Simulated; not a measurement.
# YbB2As3 at 2 levels of theory: results, times and hardware

The system is a crystal of composition YbB2As3. A run at the r²SCAN level (6 atoms, 10×8×4 k mesh) needed 1.7 min, on 1 thread of an AMD EPYC 7R43 (Zen 3). Every run below took under five minutes.

Cell: 6 atoms, space group Pmmm, edges of 3.345, 4.092 and 7.861 Å, angles of 90°, 17.94 Å³ per atom. Single points with forces and stress, run with an electronic-structure code. Settings: no spin polarisation.
- PBE (plane waves to 420 eV with PAW; 6×6×4 mesh): 13 s on 4 threads of an AMD EPYC 7R43 (Zen 3); no gap, pressure 0.0 GPa, largest force 0.052 eV/Å
- r²SCAN (plane waves to 500 eV with PAW; 10×8×4 mesh): 1.7 min on 1 thread of an AMD EPYC 7R43 (Zen 3); no gap, pressure −1.4 GPa, largest force 0.176 eV/Å

No cost ratio is given, since the runs differ in hardware and settings.

The r²SCAN run was launched with `dft run input.yaml --threads 1 --pin off --max-ram 2560MiB --backend cpu --events-out ev --progress --plain --runs-dir out`.

Times are wall-clock times, each measured once on a shared host, where other jobs can slow it. The times of the program are those of a development build of December 2026. Results belong to these settings; their convergence is not shown here.
